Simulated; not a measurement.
# The cost of calculations on Hf2N2

Hf2N2 has 4 atoms, and is taken here with a charge of +1 and with spin multiplicity 2. A run at the PBE0-D4/def2-TZVP level (142 basis functions) finished in 3.3 s, on 4 threads of an Arm Neoverse V1, building on an earlier run. Every run below took under a minute.

Neighbour distances: Hf–Hf 2.78 Å, Hf–N 1.92 Å. Single points, computed with an electronic-structure code. Settings: def2-TZVP (142 functions); unrestricted; no search from other starts; core potential; started from an earlier run. Hardware for each run: 4 threads of an Arm Neoverse V1.
- PBE-D4: 2.6 s; energy −205.31315 hartree
- r²SCAN-D4: 14 s; energy −205.36054 hartree
- PBE0-D4: 3.3 s; energy −205.21788 hartree

No ratio to PBE-D4 is drawn for r²SCAN-D4 or PBE0-D4, because of a start from an earlier run.

The PBE0-D4 run was launched with `dft run in.yaml --threads 4 --pin off --events-out ev --progress --plain --max-ram 3916MiB`.

Each time is the wall time of a single run on a shared host, where other jobs can slow it. The program was a development build of December 2026, and later builds may differ in speed. The results hold for the settings shown, and need not be converged.
